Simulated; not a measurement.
C3H11NO3Zr: results and run times by method

C3H11NO3Zr has 19 atoms, and is taken here as neutral and with spin multiplicity 1. A run at the CCSD(T)/def2-TZVPP level (427 basis functions) finished in 62 s, on one NVIDIA H100 GPU and 4 threads of an AMD EPYC 7R13 (Zen 3). Every run below took under five minutes.

Neighbour distances include: Zr–O 1.94 to 1.95 Å, Zr–N 2.03 Å, Zr–C 3.06 to 3.08 Å, C–N 1.44 to 1.45 Å. Single points, run with an electronic-structure code. Settings: core potential. Each run used one NVIDIA H100 GPU and 4 threads of an AMD EPYC 7R13 (Zen 3).

Method        Basis                       Energy (hartree)  Correlation energy (hartree)  HOMO–LUMO gap (eV)  Dipole (D)  Wall time  Notes
LDA           def2-TZVPP (427 functions)  −445.52642        –                             4.19                –           6.5 s
BLYP-D4       def2-TZVPP (427 functions)  −448.71030        –                             4.04                –           5.5 s
B97M-V        def2-TZVPP (427 functions)  −448.76000        –                             4.54                –           7.5 s
r²SCAN-D4     def2-TZVPP (427 functions)  −448.64105        –                             4.78                0.50        7.0 s      also forces
CAM-B3LYP-D4  def2-TZVPP (427 functions)  −448.64030        –                             7.98                –           4.5 s
HSE06-D4      def2-TZVPP (427 functions)  −448.34899        –                             5.34                –           6.0 s
PBE0-D4       def2-TZVPP (427 functions)  −448.37162        –                             6.07                –           6.5 s
B2PLYP        def2-TZVPP (427 functions)  −448.44290        –                             –                   –           7.5 s      7 frozen orbitals
MP2           def2-QZVPP (810 functions)  −447.98735        −1.98563                      –                   –           8.5 s      7 frozen orbitals
RPA@PBE       def2-TZVPP (427 functions)  −448.71742        −2.85004                      –                   –           11 s       7 frozen orbitals
CCSD(T)       def2-TZVPP (427 functions)  −447.91467        −1.93627                      –                   –           62 s       7 frozen orbitals

No ratio to LDA/def2-TZVPP is drawn for the higher levels, because of different settings or a GPU on a shared host.

The CCSD(T)/def2-TZVPP run was launched with:
    dft run in.yaml --threads 4 --pin off --events-out ev --progress --plain --max-ram 66560MiB --backend cuda --devices 0, --max-vram 37GiB

Times are wall-clock times, each measured once on a shared host, where other jobs can slow it. Other jobs may have used the GPU too. The program was a development build of December 2026, and later builds may differ in speed. Unless noted, its times include a search for a lower state from other starts. Results belong to these settings; their convergence is not shown here.
